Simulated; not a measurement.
# Timings for C3H10ClNSi: PBE and B3LYP

C3H10ClNSi has 16 atoms, and is taken here as neutral and with spin multiplicity 1. A geometry optimisation at the B3LYP-D4/STO-3G level (48 basis functions) needed 2.1 min, on 1 thread of an Arm Neoverse V2. Every run below took under five minutes.

Neighbour distances at the start include: Si–Cl 2.13 Å, Si–N 1.82 Å, Si–C 1.87 Å, C–N 1.47 Å. Geometry optimisations, run with an electronic-structure code. Settings: STO-3G (48 functions).
- PBE: 58 s on 1 thread of an AMD EPYC 9R45 (Zen 5); energy −913.76156 hartree, dipole 2.67 D
- B3LYP-D4: 2.1 min on 1 thread of an Arm Neoverse V2; energy −914.39225 hartree, dipole 2.64 D

No cost ratio is given, since the runs differ in hardware.

The B3LYP-D4 run was launched with `dft run input.yaml --threads 1 --pin off --max-ram 2048MiB --backend cpu --events-out ev --progress --plain --runs-dir out`.

Times are wall-clock times, each measured once on a host shared with other jobs, which makes it rough. The program was a development build of December 2026, and later builds may differ in speed. Unless noted, its times include a search for a lower state from other starts. Results belong to these settings; their convergence is not shown here.
